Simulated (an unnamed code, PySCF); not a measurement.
# C4HF3O: results and run times by method

C4HF3O (SMILES O=CC#CC(F)(F)F) has 9 atoms, and is taken here as neutral and with spin multiplicity 1. A run at the CCSD(T)/def2-SVP level (117 basis functions) needed 24 s in the unnamed code, on 2 threads of an Intel Xeon at 2.7 GHz.

Neighbour distances: C–F 1.34 Å, C–O 1.19 Å, C–C 1.20 to 1.46 Å, C–H 1.11 Å. NMR calculations, computed with PySCF 2.14.0 (with in-house routines). Settings: density fitting. Hardware for each run: 1 thread of an Arm Neoverse V2.

| Method | Basis | Mean C shielding (ppm) | Mean H shielding (ppm) | HOMO–LUMO gap (eV) | Notes |
| --- | --- | --- | --- | --- | --- |
| HCTH407 | ANO-RCC-VDZP (117 functions) | 74.5 | 21.50 | 3.20 |  |
| PBE0 | pcSseg-1 (141 functions) | 68.3 | 22.10 | 5.88 | also field gradients and fields on a grid |
| X3LYP | pcSseg-1 (141 functions) | 63.7 | 22.21 | 5.58 |  |

No ratio to HCTH407/ANO-RCC-VDZP is drawn for PBE0/pcSseg-1 or X3LYP/pcSseg-1, since the runs differ in settings.

Another geometry was used too. Neighbour distances: C–F 1.34 Å, C–O 1.21 Å, C–C 1.21 to 1.47 Å, C–H 1.12 Å. Single points, computed with the unnamed code. Each run used 2 threads of an Intel Xeon at 2.7 GHz.

| Method | Basis | Energy (hartree) | Correlation energy (hartree) | Wall time | Notes |
| --- | --- | --- | --- | --- | --- |
| MP2 | def2-TZVPP (262 functions) | −526.94007 | −1.56909 | 11 s | 8 frozen orbitals |
| CCSD(T) | def2-SVP (117 functions) | −526.01889 | −1.28670 | 24 s | 8 frozen orbitals |

No cost ratio is given, since the runs differ in settings.

Neighbour distances: C–F 1.34 Å, C–O 1.19 Å, C–C 1.20 to 1.46 Å, C–H 1.11 Å. Single point, run with the unnamed code. Settings: def2-SVP (117 functions); no search from other starts. r²SCAN-D4 took 1.7 s on 2 threads of an Intel Xeon at 2.7 GHz. Result: energy −527.03738 hartree.

The CCSD(T)/def2-SVP run was launched with `dft run input.yaml --threads 2 --pin off --max-ram 4350MiB --events-out events.jsonl --progress --plain --runs-dir runs`.

Times are wall-clock times, each measured once on a host shared with other jobs, which makes it rough. The times of the unnamed code are those of a development build of December 2026. Unless noted, its times include a search for a lower state from other starts. The results hold for the settings shown, and need not be converged.
